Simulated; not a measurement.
# K4 at 11 levels of theory: results, times and hardware

K4 has 4 atoms, and is taken here as neutral and with spin multiplicity 5, which need not be its ground state. A run at the CCSD(T)/def2-TZVPP level (132 basis functions) took 57 s, on 4 threads of an Arm Neoverse V1, building on an earlier run. Every run below took under a minute.

No bond of normal length joins K, K, K and K, which come within 5.20 Å. Single points, computed with an electronic-structure code. Settings: unrestricted; no search from other starts. Each one ran with 4 threads of an Arm Neoverse V1.

| Method | Basis | Energy (hartree) | Correlation energy (hartree) | Wall time | Notes |
| --- | --- | --- | --- | --- | --- |
| BLYP | def2-TZVP (132 functions) | −2399.62871 | – | 3.6 s | started from an earlier run |
| PBE | def2-TZVP (132 functions) | −2398.77290 | – | 3.9 s | started from an earlier run |
| B97M-V | def2-TZVP (132 functions) | −2399.03711 | – | 20 s | started from an earlier run |
| r²SCAN | def2-TZVP (132 functions) | −2399.49526 | – | 11 s | started from an earlier run |
| HF | STO-3G (52 functions) | −2372.31350 | – | 0.25 s |  |
| HSE06 | def2-TZVP (132 functions) | −2398.93214 | – | 7.0 s | started from an earlier run |
| PBE0 | def2-TZVP (132 functions) | −2398.96381 | – | 7.0 s | started from an earlier run |
| ωB97M-V | def2-TZVP (132 functions) | −2399.52161 | – | 22 s | started from an earlier run |
| MP2 | def2-TZVP (132 functions) | −2397.25466 | −0.64337 | 2.3 s | 20 frozen orbitals; started from an earlier run |
| RPA@PBE | def2-TZVP (132 functions) | −2397.62389 | −1.02984 | 5.0 s | 20 frozen orbitals; started from an earlier run |
| CCSD(T) | def2-TZVPP (132 functions) | −2397.31267 | −0.70137 | 57 s | 20 frozen orbitals; started from an earlier run |

No ratio to PBE/def2-TZVP is drawn for the higher levels, because of different settings or a start from an earlier run.

The CCSD(T)/def2-TZVPP run was launched with `dft run in.yaml --threads 4 --pin off --events-out ev --progress --plain --max-ram 3916MiB`.

Each time is the wall time of a single run on a host shared with other jobs, which makes it rough. The program was a development build of December 2026, and later builds may differ in speed. The results hold for the settings shown, and need not be converged.
